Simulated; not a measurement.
# How long does PBE0 take for Al3Cl9?

Al3Cl9 has 12 atoms, and is taken here as neutral and with spin multiplicity 3, which need not be its ground state. A run at the PBE0-D4/def2-SVP level (216 basis functions) needed 38 s, on 4 threads of an Arm Neoverse V2. Every run below took under five minutes.

Neighbour distances: Al–Cl 2.09 to 2.30 Å. Single points, computed with an electronic-structure code. Settings: def2-SVP (216 functions); unrestricted; no search from other starts. Each one ran with 4 threads of an Arm Neoverse V2.
- PBE-D4 (started from an earlier run): 35 s; energy −4865.96756 hartree
- r²SCAN-D4 (started from an earlier run): 1.8 min; energy −4867.73218 hartree
- PBE0-D4: 38 s; energy −4866.35143 hartree

No ratio to PBE-D4 is drawn for r²SCAN-D4 or PBE0-D4, because of different settings or a start from an earlier run.

The PBE0-D4 run was launched with `dft run in.yaml --threads 4 --pin off --events-out ev --progress --plain --max-ram 6963MiB`.

Times are wall-clock times, each measured once on a shared host, where other jobs can slow it. The program was a development build of December 2026, and later builds may differ in speed. The results hold for the settings shown, and need not be converged.
